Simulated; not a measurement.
# CH4BrSi2: results and run times by method

CH4BrSi2 (SMILES C=[Si][SiH2]Br) has 8 atoms, and is taken here as neutral and with spin multiplicity 2. A run at the r²SCAN-D4/def2-SVP level (102 basis functions) took 2.7 s, on 2 threads of an Intel Xeon Platinum 8375C (Ice Lake).

Neighbour distances include: Si–Br 2.28 Å, Si–Si 2.30 Å, Si–C 1.78 Å, Si–H 1.47 Å. Single points, computed with an electronic-structure code. Settings: unrestricted. Each run used 2 threads of an Intel Xeon Platinum 8375C (Ice Lake).
- r²SCAN-D4 (def2-SVP, 102 functions; no search from other starts): 2.7 s; energy −3192.98101 hartree
- HF (STO-3G, 45 functions): 0.66 s; energy −3155.54473 hartree

No ratio is drawn from the two times, since the runs differ in settings. ⟨S²⟩ of the unrestricted determinant reaches 1.19, against 0.75 for a pure spin state.

The r²SCAN-D4/def2-SVP run was launched with `dft run input.yaml --threads 2 --pin off --max-ram 4350MiB --events-out events.jsonl --progress --plain --runs-dir runs`.

Each time is the wall time of a single run on a host shared with other jobs, which makes it rough. The program was a development build of December 2026, and later builds may differ in speed. Unless noted, its times include a search for a lower state from other starts. The results hold for the settings shown, and need not be converged.
